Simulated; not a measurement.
Timings for LiYSn: PBE and r²SCAN

The system is a periodic cell of composition LiYSn. A run at the r²SCAN level (24 atoms, 4×4×5 k mesh) finished in 4.1 min, on 1 thread of an Intel Xeon Platinum 8259CL (Cascade Lake). Every run below took under five minutes.

Cell: 24 atoms, space group P6_3mc, edges of 9.323, 9.323 and 7.390 Å, angles of 90°, 90° and 120°, 23.18 Å³ per atom. Single points with forces and stress, run with an electronic-structure code. Settings: no spin polarisation.

Method  Basis        k mesh  Gap (eV)  Pressure (GPa)  Largest force (eV/Å)  Wall time  Hardware                                                Notes
PBE     PAW, 420 eV  3×3×4   none      0.3             0.065                 11 s       4 threads, Intel Xeon Platinum 8488C (Sapphire Rapids)
r²SCAN  PAW, 500 eV  4×4×5   none      0.1             0.045                 4.1 min    1 thread, Intel Xeon Platinum 8259CL (Cascade Lake)     also populations and field gradients

No cost ratio is given, since the runs differ in hardware and settings.

The r²SCAN run was launched with:
    dft run input.yaml --threads 1 --pin off --max-ram 2560MiB --backend cpu --events-out ev --progress --plain --runs-dir out

Each time is the wall time of a single run on a host shared with other jobs, which makes it rough. The times of the program are those of a development build of December 2026. Results belong to these settings; their convergence is not shown here.
